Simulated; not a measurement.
# The cost of calculations on C2H5BF

C2H5BF (SMILES [BH3-]C=CF) has 9 atoms, and is taken here with a charge of −1 and with spin multiplicity 1. A run at the r²SCAN-D4/def2-SVPD level (123 basis functions) finished in 1.4 s, on 2 threads of an Arm Neoverse V2. Every run below took under ten seconds.

Neighbour distances include: C–F 1.41 Å, C–C 1.31 Å, B–C 1.63 Å, C–H 1.08 to 1.09 Å. Single points, run with an electronic-structure code. Hardware for each run: 2 threads of an Arm Neoverse V2.

| Method | Basis | Energy (hartree) | Wall time | Notes |
| --- | --- | --- | --- | --- |
| r²SCAN-D4 | def2-SVPD (123 functions) | −203.65209 | 1.4 s | no search from other starts |
| HF | STO-3G (25 functions) | −199.97220 | 0.08 s |  |

No ratio is drawn from the two times, since the runs differ in settings.

The r²SCAN-D4/def2-SVPD run was launched with `dft run input.yaml --threads 2 --pin off --max-ram 4350MiB --events-out events.jsonl --progress --plain --runs-dir runs`.

Times are wall-clock times, each measured once on a shared host, where other jobs can slow it. The times of the program are those of a development build of December 2026. Unless noted, its times include a search for a lower state from other starts. Results belong to these settings; their convergence is not shown here.
